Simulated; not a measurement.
ZnSi2H4Te at 2 levels of theory: results, times and hardware

ZnSi2H4Te (SMILES [ZnH][SiH]1[SiH2][Te]1) has 8 atoms, and is taken here as neutral and with spin multiplicity 3, which need not be its ground state. A run at the PBE0-DH/def2-SVPD level (149 basis functions) took 13 s, on 4 threads of an AMD EPYC 9R14 (Zen 4). Every run below took under a minute.

Neighbour distances include: Si–Te 2.49 to 2.56 Å, Zn–Si 2.35 Å, Si–Si 2.28 Å, Zn–H 1.55 Å. Single point, computed with an electronic-structure code. Settings: def2-SVPD (149 functions); unrestricted; core potential. PBE0-DH (19 frozen orbitals) took 13 s on 4 threads of an AMD EPYC 9R14 (Zen 4). Result: energy −2627.55266 hartree.

Another geometry was used too. Neighbour distances include: Si–Te 2.28 to 2.45 Å, Zn–Si 2.02 Å, Si–Si 2.41 Å, Zn–H 1.68 Å. No bond of normal length joins ZnSi2H3Te and H, which come within 1.83 Å. The geometry need not be a minimum. Single point with forces, run with an electronic-structure code. Settings: def2-SVP (113 functions); unrestricted; core potential. B97 took 21 s on 4 threads of an AMD EPYC 9R14 (Zen 4). Result: energy −2627.94587 hartree, dipole 2.90 D.

The PBE0-DH/def2-SVPD run was launched with:
    dft run in.yaml --threads 4 --pin off --events-out ev --progress --plain --max-ram 10444MiB

Each time is the wall time of a single run on a shared host, where other jobs can slow it. The times of the program are those of a development build of December 2026. Unless noted, its times include a search for a lower state from other starts. Results belong to these settings; their convergence is not shown here.
